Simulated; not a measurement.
How long does B3LYP take for C2H4O2S?

C2H4O2S (SMILES C=C.O=S=O) has 9 atoms, and is taken here as neutral and with spin multiplicity 1. A geometry optimisation at the B3LYP-D4/def2-TZVPP level (222 basis functions) finished in 36 s, on 4 threads of an Arm Neoverse V1. Every run below took under five minutes.

Neighbour distances at the start: S–O 1.49 Å, C–C 1.34 Å, C–H 1.10 Å. No bond of normal length joins C2H4 and SO2, which come within 3.10 Å. Geometry optimisations, computed with an electronic-structure code.

Method     Basis                       Energy (hartree)  Dipole (D)  Wall time  Hardware
PBE-D4     def2-SVP (94 functions)     −626.46525        2.08        10 s       4 threads, Arm Neoverse V2
r²SCAN-D4  def2-TZVPP (222 functions)  −627.18426        1.98        49 s       4 threads, Arm Neoverse V1
HF         6-31G* (87 functions)       −625.20419        2.28        8.3 s      4 threads, Arm Neoverse V2
B3LYP-D4   def2-TZVPP (222 functions)  −627.35916        2.00        36 s       4 threads, Arm Neoverse V1
PBE0-D4    def2-TZVPP (222 functions)  −626.93333        1.95        77 s       4 threads, Arm Neoverse N1

No ratio to PBE-D4/def2-SVP is drawn for r²SCAN-D4/def2-TZVPP, B3LYP-D4/def2-TZVPP or PBE0-D4/def2-TZVPP, since the runs differ in hardware and settings.

The B3LYP-D4/def2-TZVPP run was launched with:
    dft run input.yaml --threads 4 --pin off --max-ram 10240MiB --backend cpu --events-out ev --progress --plain --runs-dir out

Times are wall-clock times, each measured once on a host shared with other jobs, which makes it rough. The times of the program are those of a development build of December 2026. Unless noted, its times include a search for a lower state from other starts. Results belong to these settings; their convergence is not shown here.
